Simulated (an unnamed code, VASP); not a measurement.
# What r²SCAN cost for Rb2MgCl4

The system is a crystal of composition Rb2MgCl4. A relaxation of cell and atoms at the r²SCAN+rVV10 level (7 atoms, 4×4×6 k mesh) finished in 1.8 min in the unnamed code, on 4 threads of an Arm Neoverse V1.

Starting cell: 7 atoms, space group P-42m, edges of 7.722, 7.722 and 4.921 Å, angles of 90°, 41.92 Å³ per atom. Relaxation of cell and atoms, run with the unnamed code. Settings: plane waves to 500 eV with PAW; a 4×4×6 k mesh; no spin polarisation. r²SCAN+rVV10 took 1.8 min on 4 threads of an Arm Neoverse V1. Result: relaxed volume 38.60 Å³/atom, gap 5.32 eV.

The cell is the same as at the start above. Single point with forces and stress, computed with VASP 6.6.1. Settings: plane waves to 600 eV with PAW (Cl, Mg, Rb_sv); a 4×4×4 k mesh; no spin polarisation; PBEsol. Result: gap 4.79 eV, pressure 0.0 GPa, largest force 0.009 eV/Å.

The r²SCAN+rVV10 run was launched with `dft run input.yaml --threads 4 --pin off --max-ram 4608MiB --backend cpu --events-out ev --progress --plain --runs-dir out`.

Each time is the wall time of a single run on a host shared with other jobs, which makes it rough. The times of the unnamed code are those of a development build of December 2026. Gaps are read on the k mesh, which can miss the band edges. Results belong to these settings; their convergence is not shown here.
